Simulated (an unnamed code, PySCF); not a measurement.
How long does CCSD(T) take for C4H4F4S?

C4H4F4S (SMILES CC(F)C(=S)C(F)(F)F) has 13 atoms, and is taken here as neutral and with spin multiplicity 1. A run at the CCSD(T)/def2-SVP level (150 basis functions) took 65 s in the unnamed code, on 4 threads of an Arm Neoverse V2.

Neighbour distances: C–S 1.61 Å, C–F 1.32 to 1.38 Å, C–C 1.52 to 1.53 Å, C–H 1.10 Å. Single points, computed with the unnamed code. Each one ran with 4 threads of an Arm Neoverse V2.

Method   Basis                       Energy (hartree)  Correlation energy (hartree)  Wall time  Notes
MP2      def2-TZVPP (346 functions)  −951.12029        −1.81326                      14 s       13 frozen orbitals
CCSD(T)  def2-SVP (150 functions)    −949.98771        −1.48890                      65 s       13 frozen orbitals

No ratio is drawn from the two times, since the runs differ in settings.

Another geometry was used too. Neighbour distances: C–S 1.61 Å, C–F 1.33 to 1.37 Å, C–C 1.50 to 1.53 Å, C–H 1.09 to 1.10 Å. NMR calculation, computed with PySCF 2.14.0 (with in-house routines). Settings: 6-311G** (194 functions); density fitting; B3LYP. Result: mean C shielding 56.2 ppm, mean H shielding 29.39 ppm, HOMO–LUMO gap 3.71 eV.

Neighbour distances: C–S 1.61 Å, C–F 1.33 to 1.37 Å, C–C 1.50 to 1.53 Å, C–H 1.09 to 1.10 Å. Single point, computed with the unnamed code. Settings: def2-SVP (150 functions); no search from other starts. r²SCAN-D4 took 2.4 s on 4 threads of an Arm Neoverse V2. Result: energy −951.55117 hartree.

The CCSD(T)/def2-SVP run was launched with:
    dft run input.yaml --threads 4 --pin off --max-ram 7830MiB --events-out events.jsonl --progress --plain --runs-dir runs

Times are wall-clock times, each measured once on a shared host, where other jobs can slow it. The times of the unnamed code are those of a development build of December 2026. Unless noted, its times include a search for a lower state from other starts. Results belong to these settings; their convergence is not shown here.
